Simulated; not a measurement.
# The cost of calculations on CHF2Ge

CHF2Ge has 5 atoms, and is taken here with a charge of +1 and with spin multiplicity 1. A run at the r²SCAN-D4/def2-SVP level (79 basis functions) took 1.0 s, on 1 thread of an Intel Xeon 6975P-C (Granite Rapids).

Neighbour distances: Ge–C 2.03 Å, C–F 1.42 Å, C–H 1.10 Å. Single points, run with an electronic-structure code. Each one ran with 1 thread of an Intel Xeon 6975P-C (Granite Rapids).

| Method | Basis | Energy (hartree) | HOMO–LUMO gap (eV) | Wall time | Notes |
| --- | --- | --- | --- | --- | --- |
| r²SCAN-D4 | def2-SVP (79 functions) | −2314.46339 | 3.48 | 1.0 s | no search from other starts |
| HF | STO-3G (34 functions) | −2285.53026 | – | 0.16 s |  |

No ratio is drawn from the two times, since the runs differ in settings.

The r²SCAN-D4/def2-SVP run was launched with `dft run input.yaml --threads 1 --pin off --max-ram 2610MiB --events-out events.jsonl --progress --plain --runs-dir runs`.

Each time is the wall time of a single run on a shared host, where other jobs can slow it. The times of the program are those of a development build of December 2026. Unless noted, its times include a search for a lower state from other starts. The results hold for the settings shown, and need not be converged.
